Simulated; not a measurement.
How long does CCSD(T) take for B3NH7Cl?

B3NH7Cl has 12 atoms, and is taken here as neutral and with spin multiplicity 1. A run at the CCSD(T)/def2-SVP level (109 basis functions) finished in 9.0 s, on 2 threads of an Arm Neoverse V1. Every run below took under ten seconds.

Neighbour distances include: B–Cl 1.78 Å, B–N 1.49 to 1.55 Å, B–B 1.89 to 1.94 Å, N–H 1.01 Å. Single points, run with an electronic-structure code. Each one ran with 2 threads of an Arm Neoverse V1.

Method   Basis                       Energy (hartree)  Correlation energy (hartree)  Wall time  Notes
MP2      def2-TZVPP (264 functions)  −592.96475        −0.75947                      6.9 s      9 frozen orbitals
CCSD(T)  def2-SVP (109 functions)    −592.58840        −0.68165                      9.0 s      9 frozen orbitals

No cost ratio is given, since the runs differ in settings.

The CCSD(T)/def2-SVP run was launched with:
    dft run input.yaml --threads 2 --pin off --max-ram 4350MiB --events-out events.jsonl --progress --plain --runs-dir runs

Times are wall-clock times, each measured once on a shared host, where other jobs can slow it. The times of the program are those of a development build of December 2026. Unless noted, its times include a search for a lower state from other starts. Results belong to these settings; their convergence is not shown here.
